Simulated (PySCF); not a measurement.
# What PBE0 and B3LYP cost for C9H10

C9H10 (SMILES C=Cc1ccc(C)cc1) has 19 atoms, and is taken here as neutral and with spin multiplicity 1. A run at the B3LYP/def2-SVPD level (260 basis functions) needed 60 s in PySCF, on 1 thread of an Intel Xeon at 2.5 GHz. Every run below took under five minutes.

Neighbour distances: C–C 1.34 to 1.50 Å, C–H 1.09 to 1.10 Å. NMR calculation with field gradients and fields on a grid, computed with PySCF 2.14.0 (with in-house routines). Settings: pcSseg-1 (203 functions); density fitting; continuum solvent, chloroform. PBE0 took 2.2 min on 1 thread of an Intel Xeon at 2.5 GHz. Result: mean C shielding 62.0 ppm, mean H shielding 25.65 ppm, HOMO–LUMO gap 5.39 eV.

The geometry is the same as above. Single point, computed with PySCF 2.14.0 (with in-house routines). Settings: def2-SVPD (260 functions); density fitting; continuum solvent, chloroform. B3LYP took 60 s on 1 thread of an Intel Xeon at 2.5 GHz. Result: energy −348.73838 hartree, HOMO–LUMO gap 4.97 eV, dipole 0.90 D.

Each time is the wall time of a single run on a shared host, where other jobs can slow it. The results hold for the settings shown, and need not be converged.
